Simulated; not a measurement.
# What PBE and HSE06 cost for In4SbAs3

The system is a crystal of composition In4SbAs3. A run at the HSE06 level (8 atoms, 4×4×4 k mesh) took 5.1 min, on 4 threads of an Arm Neoverse V2. Every run below took under ten minutes.

Cell: 8 atoms, space group I-42m, edges of 7.616 Å, angles of 131.8°, 131.8° and 70.6°, 30.10 Å³ per atom. Single points with forces, stress and bands on a path, computed with an electronic-structure code. Settings: no spin polarisation. Each one ran with 4 threads of an Arm Neoverse V2.

| Method | Basis | k mesh | Gap (eV) | Pressure (GPa) | Largest force (eV/Å) | Wall time |
| --- | --- | --- | --- | --- | --- | --- |
| PBE | PAW, 420 eV | 6×6×6 | none | 1.8 | 0.007 | 27 s |
| r²SCAN | PAW, 500 eV | 6×6×6 | none | 0.0 | 0.002 | 27 s |
| HSE06 | PAW, 420 eV | 4×4×4 | 0.24 | −0.1 | 0.025 | 5.1 min |

No ratio to PBE is drawn for r²SCAN or HSE06, since the runs differ in settings.

Starting cell: 8 atoms, space group I-42m, edges of 7.710 Å, angles of 131.8°, 131.8° and 70.6°, 31.23 Å³ per atom. Relaxation of cell and atoms, run with an electronic-structure code. Settings: plane waves to 500 eV with PAW; a 6×6×6 k mesh; no spin polarisation. r²SCAN took 95 s on 4 threads of an Arm Neoverse V2. Result: relaxed volume 30.10 Å³/atom, no gap.

The HSE06 run was launched with `dft run input.yaml --threads 4 --pin off --max-ram 6451MiB --backend cpu --events-out ev --progress --plain --runs-dir out`.

Each time is the wall time of a single run on a host shared with other jobs, which makes it rough. The times of the program are those of a development build of December 2026. Gaps are read on the k mesh, which can miss the band edges. Results belong to these settings; their convergence is not shown here.
